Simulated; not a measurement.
# Timings for Mg2Pd: PBE, r²SCAN and more

The system is a periodic cell of composition Mg2Pd. A relaxation of cell and atoms at the r²SCAN level (24 atoms, 6×6×6 k mesh) finished in 2.1 min, on 8 threads of an Arm Neoverse V1.

Starting cell: 24 atoms, space group Fd-3m, edges of 8.574 Å, angles of 60°, 18.57 Å³ per atom. Relaxations of cell and atoms, run with an electronic-structure code. Settings: a 6×6×6 k mesh; no spin polarisation. Each one ran with 8 threads of an Arm Neoverse V1.
- PBE-D3(BJ) (plane waves to 420 eV with PAW): 73 s; relaxed volume 17.63 Å³/atom, no gap
- PBEsol (plane waves to 420 eV with PAW): 72 s; relaxed volume 17.93 Å³/atom, no gap
- r²SCAN (plane waves to 500 eV with PAW): 2.1 min; relaxed volume 18.11 Å³/atom, no gap

No ratio to PBE-D3(BJ) is drawn for r²SCAN, since the runs differ in settings.

The r²SCAN run was launched with `dft run input.yaml --threads 8 --pin off --max-ram 22528MiB --backend cpu --events-out ev --progress --plain --runs-dir out`.

Each time is the wall time of a single run on a host shared with other jobs, which makes it rough. The program was a development build of December 2026, and later builds may differ in speed. The results hold for the settings shown, and need not be converged.
